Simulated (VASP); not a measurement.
# What PBE and PBE0 cost for K2InBr5

The system is a crystal of composition K2InBr5. A run at the PBE0 level (8 atoms, 2×2×2 k mesh) took 11 min in VASP, with 1 MPI rank on an Intel Xeon Platinum 8488C (Sapphire Rapids).

Cell: 8 atoms, space group P4/mmm, edges of 7.145, 7.145 and 4.431 Å, angles of 90°, 28.28 Å³ per atom. Single points with forces, stress and fields on a grid, computed with VASP 6.6.1. Settings: no spin polarisation.
- PBE (plane waves to 500 eV with PAW (Br, In_d, K_sv); 4×4×6 mesh): 7.9 min with 1 MPI rank on an Intel Xeon Platinum 8259CL (Cascade Lake); gap 3.38 eV, pressure 31.7 GPa, largest force 9.573 eV/Å
- PBE0 (plane waves to 400 eV with PAW (Br, In_d, K_sv); 2×2×2 mesh): 11 min with 1 MPI rank on an Intel Xeon Platinum 8488C (Sapphire Rapids); gap 5.27 eV, pressure 31.2 GPa, largest force 9.580 eV/Å

No ratio is drawn from the two times, since the runs differ in hardware and settings. The forces show that the atoms are well away from equilibrium. The time of PBE0 includes a first step with PBE, which took 33 s.

Each step of the PBE0 run was launched with `mpirun -np 1 vasp_std > vasp.out`.

Each time is the wall time of a single run on a host shared with other jobs, which makes it rough. Gaps are read on the k mesh, which can miss the band edges. The 2×2×2 mesh is coarse, and a denser one would cost more. The results hold for the settings shown, and need not be converged.
